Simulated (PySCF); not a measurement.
# How long does B3LYP take for C4H10O2SSi?

C4H10O2SSi (SMILES O=S1(=O)CCCC1[SiH3]) has 18 atoms, and is taken here as neutral and with spin multiplicity 1. A run at the B3LYP/def2-SVPD level (257 basis functions) finished in 48 s in PySCF, on 1 thread of an Intel Xeon at 2.7 GHz. Every run below took under five minutes.

Neighbour distances include: S–O 1.46 to 1.47 Å, C–S 1.81 to 1.82 Å, Si–C 1.90 Å, C–C 1.52 to 1.53 Å. NMR calculation with field gradients, run with PySCF 2.14.0 (with in-house routines). Settings: pcSseg-1 (200 functions); density fitting; continuum solvent, chloroform. PBE0 took 68 s on 1 thread of an Intel Xeon at 2.7 GHz. Result: mean C shielding 140.4 ppm, mean H shielding 28.38 ppm, HOMO–LUMO gap 8.86 eV.

The geometry is the same as above. Single point, run with PySCF 2.14.0 (with in-house routines). Settings: def2-SVPD (257 functions); density fitting; continuum solvent, chloroform. B3LYP took 48 s on 1 thread of an Intel Xeon at 2.7 GHz. Result: energy −996.14344 hartree, HOMO–LUMO gap 8.14 eV, dipole 6.54 D.

Times are wall-clock times, each measured once on a host shared with other jobs, which makes it rough. The results hold for the settings shown, and need not be converged.
